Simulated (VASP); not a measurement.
# The cost of calculations on AgSnClF5

The system is a supercell of composition AgSnClF5 with a charge of +2 per cell. A run at the r²SCAN level (8 atoms, 4×4×4 k mesh) took 19 min in VASP, with 1 MPI rank on an Intel Xeon Platinum 8259CL (Cascade Lake).

Cell: 8 atoms, edges of 5.600, 5.676 and 5.908 Å, angles of 118.7°, 119.9° and 61.2°, 16.92 Å³ per atom. Single points with forces and stress, run with VASP 6.6.1. Settings: plane waves to 520 eV with PAW (Ag, Cl, F, Sn_d); no spin polarisation.

| Method | k mesh | Gap (eV) | Largest force (eV/Å) | Wall time | Hardware | Notes |
| --- | --- | --- | --- | --- | --- | --- |
| PBE | 4×4×4 shifted | none | 6.843 | 4.4 min | 1 MPI rank, Intel Xeon |  |
| r²SCAN | 4×4×4 | none | 7.158 | 19 min | 1 MPI rank, Intel Xeon Platinum 8259CL (Cascade Lake) | also populations |

No ratio is drawn from the two times, since the runs differ in hardware and settings. The forces show that the atoms are well away from equilibrium. The time of r²SCAN includes a first step with PBE, which took 5.0 min.

Each step of the r²SCAN run was launched with `mpirun -np 1 vasp_std > vasp.out`.

Times are wall-clock times, each measured once on a host shared with other jobs, which makes it rough. The results hold for the settings shown, and need not be converged.
